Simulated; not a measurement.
# SnSiH6O: results and run times by method

SnSiH6O has 9 atoms, and is taken here as neutral and with spin multiplicity 1. A run at the r²SCAN-D4/def2-SVP level (88 basis functions) finished in 1.5 s, on 2 threads of an Arm Neoverse V1. Every run below took under ten seconds.

Neighbour distances: Si–O 1.64 Å, Sn–H 1.83 Å, Si–H 1.46 Å, O–H 0.96 Å. No bond of normal length joins SiH4O and SnH2, which come within 2.56 Å. Single points, run with an electronic-structure code. Hardware for each run: 2 threads of an Arm Neoverse V1.
- r²SCAN-D4 (def2-SVP, 88 functions; no search from other starts; core potential): 1.5 s; energy −582.46864 hartree
- HF (STO-3G, 47 functions): 0.34 s; energy −6326.16803 hartree

No ratio is drawn from the two times, since the runs differ in settings.

The r²SCAN-D4/def2-SVP run was launched with `dft run input.yaml --threads 2 --pin off --max-ram 4350MiB --events-out events.jsonl --progress --plain --runs-dir runs`.

Each time is the wall time of a single run on a host shared with other jobs, which makes it rough. The program was a development build of December 2026, and later builds may differ in speed. Unless noted, its times include a search for a lower state from other starts. Results belong to these settings; their convergence is not shown here.
